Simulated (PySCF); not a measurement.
# C6H14OSi: results and run times by method

C6H14OSi (SMILES [SiH3]C1CCCCCO1) has 22 atoms, and is taken here as neutral and with spin multiplicity 1. A run at the B3LYP/def2-SVP level (186 basis functions) needed 13 s in PySCF, on 1 thread of an AMD EPYC 7B13 (Zen 3).

Neighbour distances include: Si–C 1.91 Å, C–O 1.41 to 1.42 Å, C–C 1.53 Å, Si–H 1.46 to 1.47 Å. Single point, computed with PySCF 2.14.0 (with in-house routines). Settings: def2-SVP (186 functions); density fitting; continuum solvent, dimethylsulfoxide. B3LYP took 13 s on 1 thread of an AMD EPYC 7B13 (Zen 3). Result: energy −601.46392 hartree, HOMO–LUMO gap 7.97 eV, dipole 2.19 D.

The geometry is the same as above. NMR calculation, run with PySCF 2.14.0 (with in-house routines). Settings: pcSseg-1 (213 functions); density fitting; continuum solvent, dimethylsulfoxide. KT2 took 30 s on 1 thread of an AMD EPYC 7B13 (Zen 3). Result: mean C shielding 136.6 ppm, mean H shielding 28.85 ppm, HOMO–LUMO gap 5.91 eV.

Times are wall-clock times, each measured once on a shared host, where other jobs can slow it. Results belong to these settings; their convergence is not shown here.
